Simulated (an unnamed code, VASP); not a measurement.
# How long does r²SCAN take for PtAgP?

The system is a crystal of composition PtAgP. A relaxation of cell and atoms at the r²SCAN+rVV10 level (6 atoms, 6×6×4 k mesh) needed 31 min in VASP, with 1 MPI rank on an AMD EPYC (Zen 5).

Starting cell: 6 atoms, space group P6_3/mmc, edges of 3.969, 3.969 and 7.331 Å, angles of 90°, 90° and 120°, 16.67 Å³ per atom. Relaxation of cell and atoms, computed with VASP 6.6.1. Settings: plane waves to 550 eV with PAW (Ag, P, Pt); a 6×6×4 k mesh; no spin polarisation. r²SCAN+rVV10 took 31 min with 1 MPI rank on an AMD EPYC (Zen 5). Result: relaxed volume 17.18 Å³/atom, no gap.

The time of r²SCAN+rVV10 includes a first relaxation with PBE, which took 4.5 min.

Starting cell: 6 atoms, space group P1, edges of 4.049, 3.937 and 7.333 Å, angles of 90.4°, 89.6° and 120.1°, 16.85 Å³ per atom. Relaxation of cell and atoms, run with the unnamed code. Further output: fields on a grid. Settings: plane waves to 420 eV with PAW; a 6×6×2 k mesh; no spin polarisation; PBEsol. Result: relaxed volume 17.13 Å³/atom, no gap.

Each step of the r²SCAN+rVV10 run was launched with `mpirun -np 1 vasp_std > vasp.out`.

Times are wall-clock times, each measured once on a shared host, where other jobs can slow it. The unnamed code was a development build of December 2026. Results belong to these settings; their convergence is not shown here.
